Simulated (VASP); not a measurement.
# What PBE and r²SCAN cost for Ca

The system is a crystal of composition Ca. A relaxation of cell and atoms at the r²SCAN level (1 atom, 18×18×16 k mesh) took 21 min in VASP, with 1 MPI rank on an Intel Xeon.

Starting cell: 1 atom, space group P6/mmm, edges of 3.791, 3.791 and 3.542 Å, angles of 90°, 90° and 120°, 44.07 Å³ per atom. Relaxations of cell and atoms, run with VASP 6.6.1. Settings: plane waves to 600 eV with PAW (Ca_sv); an 18×18×16 k mesh; no spin polarisation.

| Method | Relaxed volume (Å³/atom) | Gap (eV) | Wall time | Hardware |
| --- | --- | --- | --- | --- |
| PBE | 42.90 | none | 13 min | 1 MPI rank, Intel Xeon Platinum 8259CL (Cascade Lake) |
| PBEsol | 40.88 | none | 13 min | 1 MPI rank, virtual AMD Turin |
| r²SCAN | 43.21 | none | 21 min | 1 MPI rank, Intel Xeon |

No ratio to PBE is drawn for r²SCAN, since the runs differ in hardware and settings. The cell relaxes to 43.21 Å³ per atom with r²SCAN, against 42.90 with PBE. The time of r²SCAN includes a first step with PBE, which took 55 s. A busy host probably lengthened the run of PBEsol.

Each step of the r²SCAN run was launched with `mpirun -np 1 vasp_std > vasp.out`.

Times are wall-clock times, each measured once on a shared host, where other jobs can slow it. Results belong to these settings; their convergence is not shown here.
